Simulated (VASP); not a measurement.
# The cost of calculations on Zr3Ru3

The system is a slab of composition Zr3Ru3. A run at the r²SCAN level (6 atoms, 6×6×1 k mesh) finished in 13 min in VASP, with 1 MPI rank on an Intel Xeon Platinum 8375C (Ice Lake).

Cell: 6 atoms, edges of 3.253, 3.253 and 18.132 Å, angles of 90°. Single points with forces and stress, computed with VASP 6.6.1. Settings: a 6×6×1 k mesh; no spin polarisation.
- PBE (plane waves to 400 eV with PAW (Ru_pv, Zr_sv)): 7.3 min with 1 MPI rank on an AMD EPYC (Zen 3); no gap, largest force 2.790 eV/Å
- r²SCAN (plane waves to 440 eV with PAW (Ru_pv, Zr_sv); also fields on a grid): 13 min with 1 MPI rank on an Intel Xeon Platinum 8375C (Ice Lake); no gap, largest force 3.030 eV/Å

No cost ratio is given, since the runs differ in hardware and settings. The forces show that the atoms are well away from equilibrium. The time of r²SCAN includes a first step with PBE, which took 4.3 min.

Each step of the r²SCAN run was launched with `mpirun -np 1 vasp_std > vasp.out`.

Each time is the wall time of a single run on a host shared with other jobs, which makes it rough. The results hold for the settings shown, and need not be converged.
